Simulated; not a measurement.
# ErC at 2 levels of theory: results, times and hardware

The system is a crystal of composition ErC. A run at the r²SCAN level (2 atoms, 12×12×12 k mesh) finished in 3.6 min, on 2 threads of an Arm Neoverse V2. Every run below took under five minutes.

Cell: 2 atoms, space group Fm-3m, edges of 3.526 Å, angles of 60°, 15.50 Å³ per atom. Single points with forces, stress and populations, computed with an electronic-structure code. Settings: spin-polarised. Hardware for each run: 2 threads of an Arm Neoverse V2.

| Method | Basis | k mesh | Gap (eV) | Pressure (GPa) | Net moment (μB) | Wall time |
| --- | --- | --- | --- | --- | --- | --- |
| PBE | PAW, 420 eV | 8×8×8 | none | −0.4 | 3.08 | 17 s |
| r²SCAN | PAW, 500 eV | 12×12×12 | none | −1.4 | 2.88 | 3.6 min |

No ratio is drawn from the two times, since the runs differ in settings.

The r²SCAN run was launched with `dft run input.yaml --threads 2 --pin off --max-ram 2662MiB --backend cpu --events-out ev --progress --plain --runs-dir out`.

Each time is the wall time of a single run on a host shared with other jobs, which makes it rough. The program was a development build of December 2026, and later builds may differ in speed. With spin, its times can include a search for a lower state. Some runs may not have reached the lowest state. Results belong to these settings; their convergence is not shown here.
